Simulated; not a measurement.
# What r²SCAN and CCSD(T) cost for C5H9BSi

C5H9BSi has 16 atoms, and is taken here as neutral and with spin multiplicity 1. A run at the CCSD(T)/def2-SVP level (147 basis functions) needed 2.0 min, on 2 threads of an AMD EPYC (Zen 3). Every run below took under five minutes.

Neighbour distances include: Si–C 1.88 Å, C–C 1.41 to 1.46 Å, B–C 1.72 to 1.75 Å, Si–H 1.50 to 1.51 Å. Single points, run with an electronic-structure code. Hardware for each run: 2 threads of an AMD EPYC (Zen 3).

| Method | Basis | Energy (hartree) | Correlation energy (hartree) | Wall time | Notes |
| --- | --- | --- | --- | --- | --- |
| MP2 | def2-TZVPP (354 functions) | −509.26554 | −1.05363 | 64 s | 11 frozen orbitals |
| CCSD(T) | def2-SVP (147 functions) | −508.84359 | −0.96811 | 2.0 min | 11 frozen orbitals |

No ratio is drawn from the two times, since the runs differ in settings.

Another geometry was used too. Neighbour distances include: Si–C 1.87 Å, C–C 1.39 to 1.46 Å, B–C 1.69 to 1.73 Å, Si–H 1.46 to 1.47 Å. Single point, computed with an electronic-structure code. Settings: def2-SVP (147 functions); no search from other starts. r²SCAN-D4 took 11 s on 2 threads of an AMD EPYC (Zen 3). Result: energy −509.81739 hartree, HOMO–LUMO gap 3.78 eV.

The CCSD(T)/def2-SVP run was launched with `dft run input.yaml --threads 2 --pin off --max-ram 5220MiB --events-out events.jsonl --progress --plain --runs-dir runs`.

Each time is the wall time of a single run on a host shared with other jobs, which makes it rough. The program was a development build of December 2026, and later builds may differ in speed. Unless noted, its times include a search for a lower state from other starts. The results hold for the settings shown, and need not be converged.
